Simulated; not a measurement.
# Zr36N47 at 2 levels of theory: results, times and hardware

The system is a supercell of composition Zr36N47 with a charge of +1 per cell. A run at the HSE06 level (83 atoms, 1×1×1 k mesh) took 14 s, on one NVIDIA H100 GPU and 4 threads of an AMD EPYC 7R13 (Zen 3), building on an earlier run.

Cell: 83 atoms, edges of 9.660, 9.799 and 10.770 Å, angles of 90°, 12.28 Å³ per atom. Single points with forces, populations and analysis of states, computed with an electronic-structure code. Settings: plane waves to 420 eV with PAW (an earlier set); no spin polarisation; started from an earlier run. Each run used one NVIDIA H100 GPU and 4 threads of an AMD EPYC 7R13 (Zen 3).
- PBEsol (2×2×2 shifted mesh): 7.7 s; gap 0.68 eV, largest force 0.257 eV/Å
- HSE06 (1×1×1 mesh): 14 s; gap 1.38 eV, largest force 0.286 eV/Å

No cost ratio is given, since the runs differ in settings.

Each time is the wall time of a single run on a shared host, where other jobs can slow it. Other jobs may have used the GPU too. The program was a development build of December 2026, and later builds may differ in speed. Gaps lie between the cell's highest filled and lowest empty level on the k mesh. Results belong to these settings; their convergence is not shown here.
